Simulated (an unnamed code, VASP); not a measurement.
# How long does r²SCAN take for AlOI?

The system is a crystal of composition AlOI. A relaxation of cell and atoms at the r²SCAN+rVV10 level (6 atoms, 4×4×6 k mesh) took 55 s in the unnamed code, on 2 threads of an Intel Xeon Platinum 8488C (Sapphire Rapids).

Starting cell: 6 atoms, space group P4/nmm, edges of 5.850, 5.850 and 3.448 Å, angles of 90°, 19.67 Å³ per atom. Relaxation of cell and atoms, computed with the unnamed code. Settings: plane waves to 500 eV with PAW; a 4×4×6 k mesh; no spin polarisation. r²SCAN+rVV10 took 55 s on 2 threads of an Intel Xeon Platinum 8488C (Sapphire Rapids). Result: relaxed volume 19.82 Å³/atom, gap 0.30 eV.

The cell is the same as at the start above. Single point with forces, stress and fields on a grid, computed with VASP 6.6.1. Settings: plane waves to 600 eV with PAW (Al, I, O); a 6×6×4 k mesh; no spin polarisation. PBEsol result: gap 0.04 eV, pressure 0.1 GPa.

The r²SCAN+rVV10 run was launched with `dft run input.yaml --threads 2 --pin off --max-ram 2211MiB --backend cpu --events-out ev --progress --plain --runs-dir out`.

Times are wall-clock times, each measured once on a host shared with other jobs, which makes it rough. The unnamed code was a development build of December 2026, and later builds may differ in speed. Gaps are read on the k mesh, which can miss the band edges. Results belong to these settings; their convergence is not shown here.
